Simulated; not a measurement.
What HF and r²SCAN cost for CH7GaSZn

CH7GaSZn has 11 atoms, and is taken here as neutral and with spin multiplicity 1. A run at the r²SCAN-D4/def2-SVP level (130 basis functions) needed 3.9 s, on 2 threads of an Arm Neoverse V1. Every run below took under ten seconds.

Neighbour distances include: Zn–Ga 2.88 Å, Ga–S 2.40 Å, Zn–S 2.38 Å, Zn–C 2.00 Å. Single points, run with an electronic-structure code. Hardware for each run: 2 threads of an Arm Neoverse V1.

Method     Basis                     Energy (hartree)  Wall time  Notes
r²SCAN-D4  def2-SVP (130 functions)  −4144.03904       3.9 s      no search from other starts
HF         STO-3G (57 functions)     −4092.79546       1.9 s

No cost ratio is given, since the runs differ in settings.

The r²SCAN-D4/def2-SVP run was launched with:
    dft run input.yaml --threads 2 --pin off --max-ram 4350MiB --events-out events.jsonl --progress --plain --runs-dir runs

Each time is the wall time of a single run on a host shared with other jobs, which makes it rough. The times of the program are those of a development build of December 2026. Unless noted, its times include a search for a lower state from other starts. The results hold for the settings shown, and need not be converged.
